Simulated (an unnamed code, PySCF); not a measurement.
What PBE and CCSD(T) cost for Si3H8O

Si3H8O (SMILES O[SiH]([SiH3])[SiH3]) has 12 atoms, and is taken here as neutral and with spin multiplicity 1. A run at the CCSD(T)/def2-TZVPP level (269 basis functions) needed 2.0 min in the unnamed code, on 4 threads of an Arm Neoverse V2. Every run below took under five minutes.

Neighbour distances: Si–Si 2.34 to 2.35 Å, Si–O 1.66 Å, Si–H 1.49 to 1.50 Å, O–H 0.96 Å. Single points, run with the unnamed code. Each run used 4 threads of an Arm Neoverse V2.

Method     Basis                       Energy (hartree)  Correlation energy (hartree)  HOMO–LUMO gap (eV)  Dipole (D)  Wall time  Notes
LDA        def2-TZVPP (269 functions)  −944.51366        –                             4.77                –           1.8 s
BLYP-D4    def2-TZVPP (269 functions)  −948.58682        –                             4.90                –           2.1 s
B97M-V     def2-TZVPP (269 functions)  −948.36041        –                             5.31                –           11 s
r²SCAN-D4  def2-TZVPP (269 functions)  −948.48577        –                             5.39                1.19        4.7 s      also forces
HSE06-D4   def2-TZVPP (269 functions)  −948.13485        –                             6.07                –           4.2 s
LC-ωPBE    def2-TZVPP (269 functions)  −948.29112        –                             11.51               –           2.7 s
PBE0-D4    def2-TZVPP (269 functions)  −948.15947        –                             6.83                –           3.5 s
B2PLYP     def2-TZVPP (269 functions)  −948.18330        –                             –                   –           5.5 s      16 frozen orbitals
MP2        def2-QZVPP (507 functions)  −947.11960        −0.66962                      –                   –           27 s       16 frozen orbitals
RPA@PBE    def2-TZVPP (269 functions)  −947.49312        −1.13857                      –                   –           4.6 s      16 frozen orbitals
CCSD(T)    def2-TZVPP (269 functions)  −947.12937        −0.71023                      –                   –           2.0 min    16 frozen orbitals

At the same numerical settings on the same kind of machine, B2PLYP/def2-TZVPP took about 3.0 times as long as LDA/def2-TZVPP, RPA@PBE/def2-TZVPP about 2.5 times and CCSD(T)/def2-TZVPP about 67 times. No ratio to LDA/def2-TZVPP is drawn for r²SCAN-D4/def2-TZVPP or MP2/def2-QZVPP, since the runs differ in settings.

Neighbour distances: Si–Si 2.34 to 2.35 Å, Si–O 1.66 Å, Si–H 1.49 to 1.50 Å, O–H 0.96 Å. The geometry need not be a minimum. Single points, run with the unnamed code.

Method   Basis                       Energy (hartree)  Correlation energy (hartree)  Wall time  Hardware                                            Notes
PBE-D4   def2-TZVPP (269 functions)  −948.06733        –                             2.5 s      4 threads, AMD EPYC 7R13 (Zen 3)
MP2      def2-QZVPP (507 functions)  −947.11960        −0.66963                      3.8 s      1 × NVIDIA H100 + 4 threads, AMD EPYC 7R13 (Zen 3)  16 frozen orbitals
CCSD(T)  def2-TZVPP (269 functions)  −947.12936        −0.71024                      4.1 s      1 × NVIDIA H100 + 4 threads, AMD EPYC 7R13 (Zen 3)  16 frozen orbitals

No ratio to PBE-D4/def2-TZVPP is drawn for MP2/def2-QZVPP or CCSD(T)/def2-TZVPP, since the runs differ in hardware or settings.

Another geometry was used too. Neighbour distances: Si–Si 2.31 to 2.32 Å, Si–O 1.64 Å, Si–H 1.46 to 1.48 Å, O–H 0.95 Å. TDDFT calculations with polarisability, computed with PySCF 2.14.0 (with in-house routines). Settings: def2-SVPD (159 functions); density fitting.

Method  Lowest singlet excitation (eV)  HOMO–LUMO gap (eV)  Hardware                   Notes
OPBE    5.34                            5.12                1 thread, Arm Neoverse V2  3 singlets; continuum solvent, dimethylsulfoxide
PBE0    5.70                            6.95                1 thread, Arm Neoverse V1  6 singlets and 2 triplets

The CCSD(T)/def2-TZVPP (CPU) run was launched with:
    dft run in.yaml --threads 4 --pin off --events-out ev --progress --plain --max-ram 10444MiB

Times are wall-clock times, each measured once on a host shared with other jobs, which makes it rough. Other jobs may have used the GPU too. The times of the unnamed code are those of a development build of December 2026. Unless noted, its times include a search for a lower state from other starts. The results hold for the settings shown, and need not be converged.
